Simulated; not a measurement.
# AlP at 11 levels of theory: results, times and hardware

AlP has 2 atoms, and is taken here with a charge of −1 and with spin multiplicity 2. A run at the SC-NEVPT2(7,6)/cc-pVDZ level (36 basis functions) took 1.0 s, on 1 thread of an Arm Neoverse V1. Every run below took under a minute.

Neighbour distances: Al–P 2.13 Å. Single points, run with an electronic-structure code. Each run used 1 thread of an Arm Neoverse V1.

| Method | Basis | Energy (hartree) | Correlation energy (hartree) | Wall time | Notes |
| --- | --- | --- | --- | --- | --- |
| PBE | aug-cc-pVDZ (54 functions) | −583.48919 | – | 7.5 s | unrestricted |
| revPBE | aug-cc-pVDZ (54 functions) | −583.66652 | – | 8.5 s | unrestricted |
| r²SCAN | aug-cc-pVDZ (54 functions) | −583.72472 | – | 11 s | unrestricted |
| HF | aug-cc-pVDZ (54 functions) | −582.64755 | – | 3.0 s | unrestricted |
| B3LYP | aug-cc-pVDZ (54 functions) | −583.81515 | – | 5.5 s | unrestricted |
| PBE0 | aug-cc-pVDZ (54 functions) | −583.53442 | – | 5.5 s | unrestricted |
| ωB97M-V | aug-cc-pVDZ (54 functions) | −583.73996 | – | 32 s | unrestricted |
| B2PLYP | aug-cc-pVDZ (54 functions) | −583.52254 | – | 11 s | 10 frozen orbitals; unrestricted |
| MP2 | aug-cc-pVDZ (54 functions) | −582.80219 | −0.15464 | 11 s | 10 frozen orbitals; unrestricted; also forces |
| RPA@PBE | aug-cc-pVDZ (54 functions) | −582.93932 | −0.32233 | 12 s | 10 frozen orbitals; unrestricted |
| SC-NEVPT2(7,6) | cc-pVDZ (36 functions) | −582.79618 | – | 1.0 s | frozen core; restricted open-shell; no search from other starts |

No ratio to PBE/aug-cc-pVDZ is drawn for the higher levels, because of different settings or searches for a lower state. The highest filled level lies above zero in at least one run, where the extra charge is then held only by the finite basis. ⟨S²⟩ of the unrestricted determinant reaches 0.94, against 0.75 for a pure spin state.

The SC-NEVPT2(7,6)/cc-pVDZ run was launched with `dft run in.yaml --threads 1 --pin off --events-out ev --progress --plain --max-ram 2393MiB`.

Each time is the wall time of a single run on a shared host, where other jobs can slow it. The program was a development build of December 2026, and later builds may differ in speed. Unless noted, its times include a search for a lower state from other starts. Results belong to these settings; their convergence is not shown here.
